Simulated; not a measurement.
What PBE and r²SCAN cost for Sn31HO64

The system is a supercell of composition Sn31HO64 with a charge of −1 per cell. A run at the r²SCAN level (96 atoms, 1×1×1 k mesh) finished in 4.5 s, on one NVIDIA H100 GPU and 4 threads of an AMD EPYC 7R13 (Zen 3). Every run below took under ten seconds.

Cell: 96 atoms, edges of 11.626, 11.626 and 13.654 Å, angles of 54°, 54° and 71.9°, 12.58 Å³ per atom. Single points with forces, computed with an electronic-structure code. Settings: a 1×1×1 k mesh; no spin polarisation. Each run used one NVIDIA H100 GPU and 4 threads of an AMD EPYC 7R13 (Zen 3).

Method  Basis                         Gap (eV)  Largest force (eV/Å)  Wall time  Notes
PBE     PAW (an earlier set), 420 eV  0.10      0.008                 3.7 s      started from an earlier run
r²SCAN  PAW (an earlier set), 500 eV  0.10      0.391                 4.5 s

No ratio is drawn from the two times, since the runs differ in settings.

Each time is the wall time of a single run on a shared host, where other jobs can slow it. Other jobs may have used the GPU too. The times of the program are those of a development build of December 2026. Gaps lie between the cell's highest filled and lowest empty level on the k mesh. Results belong to these settings; their convergence is not shown here.
